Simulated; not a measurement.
# Timings for Ge2SiNH5: HF and r²SCAN

Ge2SiNH5 has 9 atoms, and is taken here as neutral and with spin multiplicity 1. A run at the r²SCAN-D4/def2-SVP level (121 basis functions) took 1.5 s, on 2 threads of an Intel Xeon 6975P-C (Granite Rapids).

Neighbour distances include: Ge–Ge 2.79 Å, Ge–N 1.74 to 1.98 Å, Si–N 1.73 Å, Ge–H 1.65 Å. No bond of normal length joins Ge2SiNH4 and H, which come within 1.91 Å. Single points, run with an electronic-structure code. Hardware for each run: 2 threads of an Intel Xeon 6975P-C (Granite Rapids).

| Method | Basis | Energy (hartree) | HOMO–LUMO gap (eV) | Wall time | Notes |
| --- | --- | --- | --- | --- | --- |
| r²SCAN-D4 | def2-SVP (121 functions) | −4500.52992 | 2.53 | 1.5 s | no search from other starts |
| HF | STO-3G (55 functions) | −4445.71441 | – | 0.30 s |  |

No ratio is drawn from the two times, since the runs differ in settings.

The r²SCAN-D4/def2-SVP run was launched with `dft run input.yaml --threads 2 --pin off --max-ram 4350MiB --events-out events.jsonl --progress --plain --runs-dir runs`.

Times are wall-clock times, each measured once on a shared host, where other jobs can slow it. The program was a development build of December 2026, and later builds may differ in speed. Unless noted, its times include a search for a lower state from other starts. The results hold for the settings shown, and need not be converged.
